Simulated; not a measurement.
Timings for C9H5BrMnO4P: PBE, CCSD(T) and more

C9H5BrMnO4P has 21 atoms, and is taken here as neutral and with spin multiplicity 1. A run at the CCSD(T)/def2-SVP level (288 basis functions) finished in 24 s, on one NVIDIA H100 GPU and 2 threads of an AMD EPYC 7R13 (Zen 3), building on an earlier run. Every run below took under a minute.

Neighbour distances include: Mn–Br 2.53 Å, Mn–P 2.29 Å, Mn–C 1.78 to 1.85 Å, C–P 1.73 Å. Single points, computed with an electronic-structure code. Settings: no search from other starts. Each one ran with one NVIDIA H100 GPU and 2 threads of an AMD EPYC 7R13 (Zen 3).

Method     Basis                      Energy (hartree)  Correlation energy (hartree)  HOMO–LUMO gap (eV)  Wall time  Notes
PBE-D4     def2-SVP (288 functions)   −4711.04346       –                             2.64                2.2 s      started from an earlier run
r²SCAN-D4  def2-TZVP (563 functions)  −4713.42595       –                             3.09                3.4 s      density fitting; started from an earlier run
HF         STO-3G (115 functions)     −4653.80557       –                             5.69                2.8 s
PBE0-D4    def2-SVP (288 functions)   −4711.09202       –                             4.61                2.7 s      started from an earlier run
MP2        def2-TZVP (563 functions)  −4709.73321       −3.45850                      –                   5.5 s      32 frozen orbitals; started from an earlier run
CCSD(T)    def2-SVP (288 functions)   −4707.83712       −2.90667                      –                   24 s       32 frozen orbitals; started from an earlier run

No ratio to PBE-D4/def2-SVP is drawn for the higher levels, because of different settings or a start from an earlier run.

The CCSD(T)/def2-SVP run was launched with:
    dft run in.yaml --threads 2 --pin off --events-out ev --progress --plain --max-ram 31744MiB --backend cuda --devices 0, --max-vram 18GiB

Each time is the wall time of a single run on a host shared with other jobs, which makes it rough. Other jobs may have used the GPU too. The times of the program are those of a development build of December 2026. The results hold for the settings shown, and need not be converged.
